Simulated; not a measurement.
# How long does PBE0 take for C6H3FN2?

C6H3FN2 (SMILES N#Cc1ccc(F)nc1) has 12 atoms, and is taken here as neutral and with spin multiplicity 3, which need not be its ground state. A run at the PBE0/def2-SVPD level (207 basis functions) needed 19 s, on 2 threads of an Intel Xeon Platinum 8488C (Sapphire Rapids). Every run below took under a minute.

Neighbour distances: C–F 1.32 Å, C–N 1.16 to 1.33 Å, C–C 1.38 to 1.43 Å, C–H 1.09 Å. Single point, computed with an electronic-structure code. Settings: def2-SVPD (207 functions); unrestricted. PBE0 took 19 s on 2 threads of an Intel Xeon Platinum 8488C (Sapphire Rapids). Result: energy −438.83627 hartree.

Another geometry was used too. Neighbour distances: C–F 1.33 Å, C–N 1.15 to 1.32 Å, C–C 1.38 to 1.41 Å, C–H 1.08 Å. Single point, run with an electronic-structure code. Settings: def2-SVP (141 functions); unrestricted; no search from other starts. r²SCAN-D4 took 5.4 s on 2 threads of an Intel Xeon Platinum 8488C (Sapphire Rapids). Result: energy −439.06987 hartree.

The PBE0/def2-SVPD run was launched with `dft run input.yaml --threads 2 --pin off --max-ram 5220MiB --events-out events.jsonl --progress --plain --runs-dir runs`.

Times are wall-clock times, each measured once on a shared host, where other jobs can slow it. The times of the program are those of a development build of December 2026. Unless noted, its times include a search for a lower state from other starts. Results belong to these settings; their convergence is not shown here.
